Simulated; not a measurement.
# Timings for CH2OS2: PBE, CCSD(T) and more

CH2OS2 has 6 atoms, and is taken here as neutral and with spin multiplicity 1. A run at the CCSD(T)/def2-TZVPP level (174 basis functions) finished in 38 s, on 2 threads of an Arm Neoverse V2. Every run below took under a minute.

Neighbour distances: S–S 1.96 Å, C–O 1.13 Å, S–H 1.37 Å. No bond of normal length joins CO and H2S2, which come within 2.34 Å. Single points, run with an electronic-structure code. Settings: def2-TZVPP (174 functions). Hardware for each run: 2 threads of an Arm Neoverse V2.
- PBE-D4: 1.5 s; energy −910.47183 hartree
- r²SCAN-D4: 3.5 s; energy −910.81796 hartree
- B3LYP-D4: 2.4 s; energy −910.97815 hartree
- PBE0-D4: 2.5 s; energy −910.52887 hartree, HOMO–LUMO gap 5.82 eV
- ωB97M-V: 7.5 s; energy −910.85976 hartree
- CCSD(T) (12 frozen orbitals): 38 s; energy −909.77876 hartree, correlation energy −0.79208 hartree

With matching settings and hardware, r²SCAN-D4 took about 2.3 times as long as PBE-D4, ωB97M-V about 5.0 times and CCSD(T) about 25 times.

The CCSD(T) run was launched with `dft run in.yaml --threads 2 --pin off --events-out ev --progress --plain --max-ram 4352MiB`.

Each time is the wall time of a single run on a host shared with other jobs, which makes it rough. The times of the program are those of a development build of December 2026. Unless noted, its times include a search for a lower state from other starts. Results belong to these settings; their convergence is not shown here.
